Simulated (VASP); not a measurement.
# LiBi: results and run times by method

The system is a crystal of composition LiBi. A run at the r²SCAN level (2 atoms, 10×10×10 k mesh) finished in 3.0 min in VASP, with 1 MPI rank on an Intel Xeon Platinum 8375C (Ice Lake).

Cell: 2 atoms, space group P4/mmm, edges of 3.300, 3.300 and 4.063 Å, angles of 90°, 22.13 Å³ per atom. Single point with forces and stress, run with VASP 6.6.1. Settings: plane waves to 520 eV with PAW (Bi_d, Li_sv); an 8×8×6 k mesh; no spin polarisation. LDA took 22 s with 1 MPI rank on an Intel Xeon Platinum 8259CL (Cascade Lake). Result: no gap.

Another cell: 2 atoms, space group Pm-3m, edges of 3.545 Å, angles of 90°, 22.28 Å³ per atom. Single point, computed with VASP 6.6.1. Settings: plane waves to 830 eV with PAW (Bi_d, Li_sv); a 10×10×10 k mesh; no spin polarisation. r²SCAN took 3.0 min with 1 MPI rank on an Intel Xeon Platinum 8375C (Ice Lake). Result: no gap, pressure 1.8 GPa.

The time of r²SCAN includes a first step with PBE, which took 39 s.

Each step of the r²SCAN run was launched with `mpirun -np 1 vasp_std > vasp.out`.

Each time is the wall time of a single run on a shared host, where other jobs can slow it. Results belong to these settings; their convergence is not shown here.
